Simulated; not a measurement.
# The cost of calculations on MoAu4

MoAu4 has 5 atoms, and is taken here with a charge of −1 and with spin multiplicity 2. A run at the RPA@PBE/def2-TZVPD level (212 basis functions) finished in 30 s, on 4 threads of an Arm Neoverse V2, building on an earlier run. Every run below took under a minute.

Neighbour distances: Au–Au 3.37 Å, Mo–Au 2.53 Å. Single points, run with an electronic-structure code. Settings: def2-TZVPD (212 functions); unrestricted; no search from other starts; core potential; started from an earlier run. Hardware for each run: 4 threads of an Arm Neoverse V2.

| Method | Energy (hartree) | Correlation energy (hartree) | Wall time | Notes |
| --- | --- | --- | --- | --- |
| PBE-D4 | −611.53987 | – | 26 s | also forces |
| revPBE-D4 | −611.74982 | – | 18 s |  |
| r²SCAN-D4 | −611.59252 | – | 45 s |  |
| B3LYP-D4 | −611.54990 | – | 31 s |  |
| PBE0-D4 | −611.27100 | – | 34 s |  |
| PBE-QIDH | −610.41347 | – | 32 s | no frozen orbitals |
| MP2 | −608.98682 | −2.23389 | 14 s | no frozen orbitals |
| RPA@PBE | −609.49335 | −2.89578 | 30 s | no frozen orbitals |

No ratio to PBE-D4 is drawn for the higher levels, since the runs differ in settings. ⟨S²⟩ of the unrestricted determinant reaches 2.51, against 0.75 for a pure spin state.

The RPA@PBE run was launched with `dft run in.yaml --threads 4 --pin off --events-out ev --progress --plain --max-ram 4787MiB`.

Times are wall-clock times, each measured once on a host shared with other jobs, which makes it rough. The times of the program are those of a development build of December 2026. The results hold for the settings shown, and need not be converged.
